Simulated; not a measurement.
# What PBE and HSE06 cost for LuAg3

The system is a crystal of composition LuAg3. A run at the HSE06 level (4 atoms, 6×6×6 k mesh) needed 2.0 min, on 2 threads of an Arm Neoverse V1. Every run below took under five minutes.

Cell: 4 atoms, space group Pm-3m, edges of 4.341 Å, angles of 90°, 20.45 Å³ per atom. Single points with forces and stress, run with an electronic-structure code. Settings: no spin polarisation. Hardware for each run: 2 threads of an Arm Neoverse V1.

| Method | Basis | k mesh | Gap (eV) | Pressure (GPa) | Wall time | Notes |
| --- | --- | --- | --- | --- | --- | --- |
| PBE | PAW, 420 eV | 8×8×8 | none | 0.0 | 4.6 s |  |
| r²SCAN | PAW, 500 eV | 8×8×8 | none | −2.5 | 15 s | also populations and fields on a grid |
| HSE06 | PAW, 420 eV | 6×6×6 | none | 0.4 | 2.0 min | also populations and fields on a grid |

No ratio to PBE is drawn for r²SCAN or HSE06, since the runs differ in settings.

The HSE06 run was launched with `dft run input.yaml --threads 2 --pin off --max-ram 2662MiB --backend cpu --events-out ev --progress --plain --runs-dir out`.

Each time is the wall time of a single run on a shared host, where other jobs can slow it. The program was a development build of December 2026, and later builds may differ in speed. The results hold for the settings shown, and need not be converged.
